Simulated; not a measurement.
# The cost of calculations on C2H7AlO2

C2H7AlO2 (SMILES C1C[OH+][AlH2-][O]1) has 12 atoms, and is taken here as neutral and with spin multiplicity 1. A run at the r²SCAN-D4/def2-SVP level (109 basis functions) took 2.9 s, on 2 threads of an Intel Xeon at 2.5 GHz (Skylake/Cascade Lake). Every run below took under ten seconds.

Neighbour distances include: Al–O 1.70 to 2.12 Å, C–O 1.39 to 1.42 Å, C–C 1.55 Å, Al–H 1.54 to 1.55 Å. Single points, run with an electronic-structure code. Each one ran with 2 threads of an Intel Xeon at 2.5 GHz (Skylake/Cascade Lake).
- r²SCAN-D4 (def2-SVP, 109 functions; no search from other starts): 2.9 s; energy −472.93194 hartree
- HF (STO-3G, 36 functions): 0.47 s; energy −465.63818 hartree

No cost ratio is given, since the runs differ in settings.

The r²SCAN-D4/def2-SVP run was launched with `dft run input.yaml --threads 2 --pin off --max-ram 4350MiB --events-out events.jsonl --progress --plain --runs-dir runs`.

Times are wall-clock times, each measured once on a shared host, where other jobs can slow it. The times of the program are those of a development build of December 2026. Unless noted, its times include a search for a lower state from other starts. The results hold for the settings shown, and need not be converged.
